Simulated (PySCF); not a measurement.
# The cost of calculations on C5H9N

C5H9N (SMILES N=C1CCCC1) has 15 atoms, and is taken here as neutral and with spin multiplicity 1. An NMR calculation at the PBE0/pcSseg-1 level (147 basis functions) finished in 13 s in PySCF, on 1 thread of an Arm Neoverse V2. Every run below took under a minute.

Neighbour distances: C–N 1.25 Å, C–C 1.50 to 1.53 Å, N–H 1.02 Å, C–H 1.09 Å. NMR calculations with field gradients, computed with PySCF 2.14.0 (with in-house routines). Settings: density fitting. Hardware for each run: 1 thread of an Arm Neoverse V2.

| Method | Basis | Mean C shielding (ppm) | Mean H shielding (ppm) | HOMO–LUMO gap (eV) | Wall time | Notes |
| --- | --- | --- | --- | --- | --- | --- |
| LDA | cc-pVDZ (129 functions) | 131.2 | 28.20 | 4.53 | 8.6 s | continuum solvent, chloroform; also a triplet excitation |
| PBE0 | pcSseg-1 (147 functions) | 121.5 | 28.76 | 7.10 | 13 s |  |

No ratio is drawn from the two times, since the runs differ in settings.

Times are wall-clock times, each measured once on a shared host, where other jobs can slow it. Results belong to these settings; their convergence is not shown here.
